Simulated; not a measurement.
# What PBE and PBE0 cost for CH5ClGe

CH5ClGe has 8 atoms, and is taken here as neutral and with spin multiplicity 1. A geometry optimisation at the PBE0-D4/def2-SVP level (89 basis functions) needed 20 s, on 2 threads of an Arm Neoverse V2.

Neighbour distances at the start: Ge–Cl 2.20 Å, Ge–H 1.60 Å, C–H 1.10 Å. No bond of normal length joins GeHCl and CH4, which come within 2.44 Å. Geometry optimisation, run with an electronic-structure code. Settings: def2-SVP (89 functions). PBE0-D4 took 20 s on 2 threads of an Arm Neoverse V2. Result: energy −2577.42674 hartree, dipole 1.86 D.

Neighbour distances at the start: Ge–Cl 2.22 Å, Ge–H 1.62 Å, C–H 1.11 Å. No bond of normal length joins GeHCl and CH4, which come within 2.57 Å. Geometry optimisation, computed with an electronic-structure code. Settings: def2-SVP (89 functions). PBE took 6.5 s on 2 threads of an Intel Xeon 6975P-C (Granite Rapids). Result: energy −2577.32085 hartree, dipole 1.87 D.

The PBE0-D4 run was launched with `dft run input.yaml --threads 2 --pin off --max-ram 3072MiB --backend cpu --events-out ev --progress --plain --runs-dir out`.

Times are wall-clock times, each measured once on a host shared with other jobs, which makes it rough. The program was a development build of December 2026, and later builds may differ in speed. Unless noted, its times include a search for a lower state from other starts. Results belong to these settings; their convergence is not shown here.
